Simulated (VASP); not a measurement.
PaRu at 3 levels of theory: results, times and hardware

The system is a crystal of composition PaRu. A run at the r²SCAN level (4 atoms, 10×10×10 k mesh) needed 42 min in VASP, with 1 MPI rank on an AMD EPYC (Zen 5).

Cell: 4 atoms, space group Fd-3m, edges of 4.719 Å, angles of 60°, 18.58 Å³ per atom. Single points with populations and fields on a grid, computed with VASP 6.6.1. Settings: a 10×10×10 k mesh; spin-polarised.

Method  Basis                    Gap (eV)  Pressure (GPa)  Net moment (μB)  Wall time  Hardware
PBE     PAW (Pa, Ru_pv), 500 eV  none      0.3             0.00             4.7 min    1 MPI rank, Intel Xeon
PBEsol  PAW (Pa, Ru_pv), 500 eV  none      −6.9            0.00             4.6 min    1 MPI rank, Intel Xeon
r²SCAN  PAW (Pa, Ru_pv), 800 eV  none      −2.6            0.01             42 min     1 MPI rank, AMD EPYC (Zen 5)

No ratio to PBE is drawn for r²SCAN, since the runs differ in hardware and settings. The time of r²SCAN includes a first step with PBE, which took 11 min.

Each step of the r²SCAN run was launched with:
    mpirun -np 1 vasp_std > vasp.out

Times are wall-clock times, each measured once on a shared host, where other jobs can slow it. The results hold for the settings shown, and need not be converged.
